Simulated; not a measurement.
# What LDA and r²SCAN cost for RuCu14

The system is a supercell of composition RuCu14. A run at the r²SCAN level (15 atoms, 4×4×4 k mesh) finished in 35 s, on 8 threads of an Intel Xeon Platinum 8488C (Sapphire Rapids).

Cell: 15 atoms, edges of 6.288 Å, angles of 109.5°, 12.76 Å³ per atom. Single points with forces, computed with an electronic-structure code. Settings: a 4×4×4 k mesh; no spin polarisation. Each one ran with 8 threads of an Intel Xeon Platinum 8488C (Sapphire Rapids).
- LDA (plane waves to 420 eV with PAW (an earlier set)): 21 s; no gap, largest force 0.184 eV/Å
- PBEsol (plane waves to 420 eV with PAW (an earlier set)): 22 s; no gap, largest force 0.105 eV/Å
- r²SCAN (plane waves to 500 eV with PAW (an earlier set)): 35 s; no gap, largest force 0.071 eV/Å

No ratio to LDA is drawn for r²SCAN, since the runs differ in settings.

The r²SCAN run was launched with `dft run input.yaml --threads 8 --pin off --max-ram 18841MiB --backend cpu --events-out ev --progress --plain --runs-dir out`.

Each time is the wall time of a single run on a shared host, where other jobs can slow it. The program was a development build of December 2026, and later builds may differ in speed. The results hold for the settings shown, and need not be converged.
